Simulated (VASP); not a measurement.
# What PBE and r²SCAN cost for Na4F4

The system is a slab of composition Na4F4. A relaxation of the atoms at the r²SCAN level (8 atoms, 8×8×1 k mesh) finished in 12 min in VASP, with 2 MPI ranks on an Intel Xeon 6975P-C (Granite Rapids).

Starting cell: 8 atoms, edges of 3.233, 3.233 and 20.859 Å, angles of 90°. Relaxation of the atoms, run with VASP 6.6.1. Settings: plane waves to 520 eV with PAW (F, Na_pv); an 8×8×1 k mesh; no spin polarisation. r²SCAN took 12 min with 2 MPI ranks on an Intel Xeon 6975P-C (Granite Rapids). Result: gap 6.64 eV.

A busy host probably lengthened the run of r²SCAN.

Another structure of this composition, at the start: 8 atoms, edges of 3.319, 3.319 and 21.041 Å, angles of 90°. Relaxation of the atoms, run with VASP 6.6.1. Settings: plane waves to 520 eV with PAW (F, Na_pv); an 8×8×1 k mesh; no spin polarisation. PBE took 7.4 min with 2 MPI ranks on an AMD EPYC 7R43 (Zen 3). Result: gap 5.62 eV.

The r²SCAN run was launched with `mpirun -np 2 vasp_std > vasp.out`.

Times are wall-clock times, each measured once on a shared host, where other jobs can slow it. Gaps lie between the cell's highest filled and lowest empty level on the k mesh. The results hold for the settings shown, and need not be converged.
